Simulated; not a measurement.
InGeH4Cl: results and run times by method

InGeH4Cl (SMILES [Cl][InH][GeH3]) has 7 atoms, and is taken here as neutral and with spin multiplicity 1. A run at the CCSD(T)/def2-TZVPP level (196 basis functions) needed 15 s, on one NVIDIA H100 GPU and 2 threads of an AMD EPYC 7R13 (Zen 3). Every run below took under a minute.

Neighbour distances: In–Ge 2.59 Å, In–Cl 2.35 Å, In–H 1.72 Å, Ge–H 1.54 Å. Single points, computed with an electronic-structure code. Settings: core potential.

Method      Basis                       Energy (hartree)  Correlation energy (hartree)  HOMO–LUMO gap (eV)  Dipole (D)  Wall time  Hardware                                            Notes
BLYP-D4     def2-TZVPP (196 functions)  −2729.81332       –                             3.64                –           2.6 s      2 threads, AMD EPYC 7R13 (Zen 3)
revPBE-D4   def2-TZVPP (196 functions)  −2729.62092       –                             3.80                –           2.6 s      2 threads, AMD EPYC 7R13 (Zen 3)
B97M-V      def2-TZVPP (196 functions)  −2729.30378       –                             4.05                –           9.0 s      2 threads, AMD EPYC 7R13 (Zen 3)
r²SCAN-D4   def2-TZVPP (196 functions)  −2729.83668       –                             4.21                2.91        5.5 s      2 threads, AMD EPYC 7R13 (Zen 3)                    also forces
HSE06-D4    def2-TZVPP (196 functions)  −2729.38351       –                             4.80                –           4.8 s      2 threads, AMD EPYC 7R13 (Zen 3)
PBE0-D4     def2-TZVPP (196 functions)  −2729.39283       –                             5.55                –           4.2 s      2 threads, AMD EPYC 7R13 (Zen 3)
r²SCAN0-D4  def2-TZVPP (196 functions)  −2729.78180       –                             5.84                –           7.0 s      2 threads, AMD EPYC 7R13 (Zen 3)
PBE-QIDH    def2-TZVPP (196 functions)  −2728.77275       –                             –                   –           7.0 s      2 threads, AMD EPYC 7R13 (Zen 3)                    18 frozen orbitals
RPA@PBE     def2-TZVPP (196 functions)  −2727.57288       −1.16412                      –                   –           6.5 s      2 threads, AMD EPYC 7R13 (Zen 3)                    18 frozen orbitals
CCSD(T)     def2-SVP (96 functions)     −2726.54385       −0.50131                      –                   –           7.0 s      2 threads, AMD EPYC 7R13 (Zen 3)                    18 frozen orbitals
CCSD(T)     def2-TZVPP (196 functions)  −2727.26607       −0.79361                      –                   –           15 s       1 × NVIDIA H100 + 2 threads, AMD EPYC 7R13 (Zen 3)  18 frozen orbitals

On like hardware and at like settings, PBE0-D4/def2-TZVPP took about 1.6 times as long as BLYP-D4/def2-TZVPP, PBE-QIDH/def2-TZVPP about 2.7 times and RPA@PBE/def2-TZVPP about 2.5 times. No ratio to BLYP-D4/def2-TZVPP is drawn for r²SCAN-D4/def2-TZVPP, CCSD(T)/def2-SVP or CCSD(T)/def2-TZVPP, since the runs differ in hardware or settings. A busy host probably lengthened the run of CCSD(T)/def2-TZVPP.

The CCSD(T)/def2-TZVPP run was launched with:
    dft run in.yaml --threads 2 --pin off --events-out ev --progress --plain --max-ram 32768MiB --backend cuda --devices 0, --max-vram 18GiB

Times are wall-clock times, each measured once on a host shared with other jobs, which makes it rough. Other jobs may have used the GPU too. The times of the program are those of a development build of December 2026. Unless noted, its times include a search for a lower state from other starts. Results belong to these settings; their convergence is not shown here.
